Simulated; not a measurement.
# How long does r²SCAN take for AlGeH2BrF2?

AlGeH2BrF2 (SMILES [F][AlH-]([F])[GeH+][Br]) has 7 atoms, and is taken here as neutral and with spin multiplicity 1. A run at the r²SCAN-D4/def2-SVP level (120 basis functions) needed 2.1 s, on 2 threads of an Intel Xeon Platinum 8259CL (Cascade Lake). Every run below took under ten seconds.

Neighbour distances include: Ge–Br 2.29 Å, Al–Ge 2.68 Å, Al–F 1.65 to 1.66 Å, Ge–H 1.65 Å. Single points, run with an electronic-structure code. Each run used 2 threads of an Intel Xeon Platinum 8259CL (Cascade Lake).

| Method | Basis | Energy (hartree) | HOMO–LUMO gap (eV) | Wall time | Notes |
| --- | --- | --- | --- | --- | --- |
| r²SCAN-D4 | def2-SVP (120 functions) | −5093.70467 | 2.70 | 2.1 s | no search from other starts |
| HF | STO-3G (57 functions) | −5032.74387 | – | 0.75 s |  |

No ratio is drawn from the two times, since the runs differ in settings.

The r²SCAN-D4/def2-SVP run was launched with `dft run input.yaml --threads 2 --pin off --max-ram 4350MiB --events-out events.jsonl --progress --plain --runs-dir runs`.

Times are wall-clock times, each measured once on a host shared with other jobs, which makes it rough. The times of the program are those of a development build of December 2026. Unless noted, its times include a search for a lower state from other starts. Results belong to these settings; their convergence is not shown here.
